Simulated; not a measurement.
# What PBE and r²SCAN cost for CaTa2O4

The system is a crystal of composition CaTa2O4. A run at the r²SCAN level (14 atoms, 6×4×10 k mesh) finished in 1.9 min, on 1 thread of an Intel Xeon at 2.7 GHz.

Cell: 14 atoms, space group Pnnm, edges of 5.045, 11.792 and 2.995 Å, angles of 90°, 12.73 Å³ per atom. Single points, computed with an electronic-structure code. Settings: a 6×4×10 k mesh; no spin polarisation. Hardware for each run: 1 thread of an Intel Xeon at 2.7 GHz.
- PBE (plane waves to 420 eV with PAW; started from an earlier run; also analysis of states): 62 s; gap 1.12 eV
- r²SCAN (plane waves to 500 eV with PAW; also forces and stress): 1.9 min; gap 1.43 eV, pressure −4.5 GPa, largest force 0.246 eV/Å

No ratio is drawn from the two times, since the runs differ in settings.

The r²SCAN run was launched with `dft run input.yaml --threads 1 --pin off --max-ram 2560MiB --backend cpu --events-out ev --progress --plain --runs-dir out`.

Each time is the wall time of a single run on a host shared with other jobs, which makes it rough. The times of the program are those of a development build of December 2026. Gaps are read on the k mesh, which can miss the band edges. The results hold for the settings shown, and need not be converged.
